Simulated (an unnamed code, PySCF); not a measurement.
# What PBE cost for C5H7B

C5H7B (SMILES BC(=C)C#CC) has 13 atoms, and is taken here as neutral and with spin multiplicity 1.

Neighbour distances: C–C 1.22 to 1.45 Å, B–C 1.55 Å, C–H 1.09 to 1.10 Å, B–H 1.21 Å. NMR calculations, computed with PySCF 2.14.0 (with in-house routines). Settings: pcSseg-1 (137 functions); density fitting. Each run used 1 thread of an Arm Neoverse V1.

| Method | Mean C shielding (ppm) | Mean H shielding (ppm) | HOMO–LUMO gap (eV) | Wall time |
| --- | --- | --- | --- | --- |
| BP86 | 78.4 | 26.42 | 2.84 | 17 s |
| PBE | 78.5 | 26.33 | 2.82 | 17 s |
| B3LYP | 78.3 | 26.64 | 4.36 | 10 s |
| LC-ωPBE | 85.5 | 26.48 | 9.54 | 19 s |
| PBE0 | 83.0 | 26.43 | 4.76 | 10 s |

On like hardware and at like settings, PBE0 took about 0.59 times as long as PBE. A ratio under one can come from fewer iterations or a quieter host.

Another geometry was used too. Neighbour distances: C–C 1.22 to 1.45 Å, B–C 1.56 Å, C–H 1.09 to 1.10 Å, B–H 1.21 Å. Single points, run with the unnamed code. Each run used 2 threads of an Intel Xeon at 2.7 GHz.

| Method | Basis | Energy (hartree) | Correlation energy (hartree) | Notes |
| --- | --- | --- | --- | --- |
| MP2 | def2-TZVPP (284 functions) | −218.97541 | −0.88951 | 6 frozen orbitals |
| CCSD(T) | def2-SVP (119 functions) | −218.66928 | −0.82197 | 6 frozen orbitals |

Another geometry was used too. Neighbour distances: C–C 1.20 to 1.45 Å, B–C 1.55 Å, C–H 1.08 to 1.09 Å, B–H 1.17 Å. Single point, run with the unnamed code. Settings: def2-SVP (119 functions); no search from other starts; r²SCAN-D4 on 2 threads of an Intel Xeon at 2.7 GHz. Result: energy −219.18012 hartree.

The CCSD(T)/def2-SVP run was launched with `dft run input.yaml --threads 2 --pin off --max-ram 4350MiB --events-out events.jsonl --progress --plain --runs-dir runs`.

Each time is the wall time of a single run on a host shared with other jobs, which makes it rough. Results belong to these settings; their convergence is not shown here.
